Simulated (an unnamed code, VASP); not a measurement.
How long does r²SCAN take for Ru2Si3?

The system is a crystal of composition Ru2Si3. A relaxation of cell and atoms at the r²SCAN level (5 atoms, 10×10×10 k mesh) needed 2.4 min in the unnamed code, on 1 thread of an Arm Neoverse V1.

Starting cell: 5 atoms, space group I4/mmm, edges of 7.231 Å, angles of 156.2°, 156.2° and 33.9°, 12.30 Å³ per atom. Relaxation of cell and atoms, run with the unnamed code. Settings: plane waves to 500 eV with PAW; a 10×10×10 k mesh; no spin polarisation. r²SCAN took 2.4 min on 1 thread of an Arm Neoverse V1. Result: relaxed volume 12.79 Å³/atom, no gap.

Starting cell: 5 atoms, space group I4/mmm, edges of 7.220 Å, angles of 156.2°, 156.2° and 33.9°, 12.25 Å³ per atom. Relaxation of cell and atoms, computed with VASP 6.6.1. Settings: plane waves to 500 eV with PAW (Ru_pv, Si); a 10×10×10 k mesh; no spin polarisation; PBEsol. Result: relaxed volume 12.73 Å³/atom, no gap.

A busy host probably lengthened the run of PBEsol.

The r²SCAN run was launched with:
    dft run input.yaml --threads 1 --pin off --max-ram 2560MiB --backend cpu --events-out ev --progress --plain --runs-dir out

Each time is the wall time of a single run on a host shared with other jobs, which makes it rough. The times of the unnamed code are those of a development build of December 2026. The results hold for the settings shown, and need not be converged.
